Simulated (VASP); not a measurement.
# Timings for ScInF6: PBE and r²SCAN

The system is a crystal of composition ScInF6. A run at the r²SCAN level (8 atoms, 6×6×6 k mesh) took 10 min in VASP, with 1 MPI rank on an AMD EPYC (Zen 5).

Cell: 8 atoms, space group Fm-3m, edges of 5.834 Å, angles of 60°, 17.55 Å³ per atom. Single points with forces and stress, run with VASP 6.6.1. Settings: a 6×6×6 k mesh; no spin polarisation. Each one ran with 1 MPI rank on an AMD EPYC (Zen 5).

| Method | Basis | Gap (eV) | Pressure (GPa) | Largest force (eV/Å) | Wall time | Notes |
| --- | --- | --- | --- | --- | --- | --- |
| PBE | PAW (F, In_d, Sc_sv), 600 eV | 5.73 | 0.3 | 0.026 | 2.1 min | also fields on a grid |
| r²SCAN | PAW (F, In_d, Sc_sv), 660 eV | 6.59 | −2.4 | 0.177 | 10 min |  |

No cost ratio is given, since the runs differ in settings. The time of r²SCAN includes a first step with PBE, which took 2.4 min.

Each step of the r²SCAN run was launched with `mpirun -np 1 vasp_std > vasp.out`.

Each time is the wall time of a single run on a shared host, where other jobs can slow it. Gaps are read on the k mesh, which can miss the band edges. The results hold for the settings shown, and need not be converged.
